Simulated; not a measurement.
# What RPBE and r²SCAN50 cost for C3H9FS3Sn

C3H9FS3Sn has 17 atoms, and is taken here with a charge of +1 and with spin multiplicity 2. A run at the r²SCAN50-D4/x2c-TZVPPall level (436 basis functions) needed 44 s, on one NVIDIA H100 GPU and 4 threads of an AMD EPYC 7R13 (Zen 3). Every run below took under a minute.

Neighbour distances: Sn–S 2.37 to 2.38 Å, Sn–F 1.93 Å, C–S 1.82 Å, C–H 1.09 Å. Single points, computed with an electronic-structure code.
- RPBE-D3(BJ) (def2-SVPD, 268 functions; unrestricted; core potential): 30 s on 4 threads of an AMD EPYC 7R13 (Zen 3); energy −1627.80486 hartree
- r²SCAN50-D4 (x2c-TZVPPall, 436 functions; restricted open-shell; also forces): 44 s on one NVIDIA H100 GPU and 4 threads of an AMD EPYC 7R13 (Zen 3); energy −7593.81852 hartree

No ratio is drawn from the two times, since the runs differ in hardware and settings.

The r²SCAN50-D4/x2c-TZVPPall run was launched with `dft run in.yaml --threads 4 --pin off --events-out ev --progress --plain --max-ram 66560MiB --backend cuda --devices 0, --max-vram 37GiB`.

Times are wall-clock times, each measured once on a shared host, where other jobs can slow it. Other jobs may have used the GPU too. The times of the program are those of a development build of December 2026. Unless noted, its times include a search for a lower state from other starts. Results belong to these settings; their convergence is not shown here.
